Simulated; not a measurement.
# CsIr2As2 at 2 levels of theory: results, times and hardware

The system is a crystal of composition CsIr2As2. A run at the HSE06-D3(BJ) level (5 atoms, 6×6×6 k mesh) finished in 2.7 min, on 4 threads of an Arm Neoverse V1. Every run below took under five minutes.

Cell: 5 atoms, space group I4/mmm, edges of 7.896 Å, angles of 150.2°, 150.2° and 42.6°, 24.21 Å³ per atom. Single points with forces, stress, populations and fields on a grid, run with an electronic-structure code. Settings: plane waves to 420 eV with PAW; a 6×6×6 k mesh; no spin polarisation. Each run used 4 threads of an Arm Neoverse V1.
- PBE: 3.9 s; no gap, pressure 0.8 GPa, largest force 0.001 eV/Å
- HSE06-D3(BJ) (also DOS): 2.7 min; no gap, pressure −6.9 GPa, largest force 0.863 eV/Å

No cost ratio is given, since the runs differ in settings.

The HSE06-D3(BJ) run was launched with `dft run input.yaml --threads 4 --pin off --max-ram 8192MiB --backend cpu --events-out ev --progress --plain --runs-dir out`.

Each time is the wall time of a single run on a host shared with other jobs, which makes it rough. The program was a development build of December 2026, and later builds may differ in speed. Results belong to these settings; their convergence is not shown here.
